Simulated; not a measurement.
# CH3BFSi: results and run times by method

CH3BFSi has 7 atoms, and is taken here with a charge of −1 and with spin multiplicity 1. A run at the CCSD(T)/def2-TZVPPD level (213 basis functions) finished in 52 s, on 2 threads of an AMD EPYC 9R14 (Zen 4).

Neighbour distances include: Si–F 1.64 Å, Si–C 1.74 Å, B–C 1.33 Å, Si–H 1.51 Å. Single points, run with an electronic-structure code. Settings: def2-TZVPPD (213 functions). Hardware for each run: 2 threads of an AMD EPYC 9R14 (Zen 4).

| Method | Energy (hartree) | Correlation energy (hartree) | HOMO–LUMO gap (eV) | Wall time | Notes |
| --- | --- | --- | --- | --- | --- |
| PBE-D4 | −453.88459 | – | – | 1.8 s |  |
| r²SCAN-D4 | −454.11446 | – | – | 3.1 s |  |
| B3LYP-D4 | −454.26468 | – | – | 2.6 s |  |
| PBE0-D4 | −453.91833 | – | 4.56 | 2.3 s |  |
| ωB97M-V | −454.14662 | – | – | 7.5 s |  |
| CCSD(T) | −453.47351 | −0.69904 | – | 52 s | 8 frozen orbitals |

At the same numerical settings on the same kind of machine, r²SCAN-D4 took about 1.7 times as long as PBE-D4, ωB97M-V about 4.3 times and CCSD(T) about 29 times.

The CCSD(T) run was launched with `dft run in.yaml --threads 2 --pin off --events-out ev --progress --plain --max-ram 4352MiB`.

Times are wall-clock times, each measured once on a shared host, where other jobs can slow it. The program was a development build of December 2026, and later builds may differ in speed. Unless noted, its times include a search for a lower state from other starts. Results belong to these settings; their convergence is not shown here.
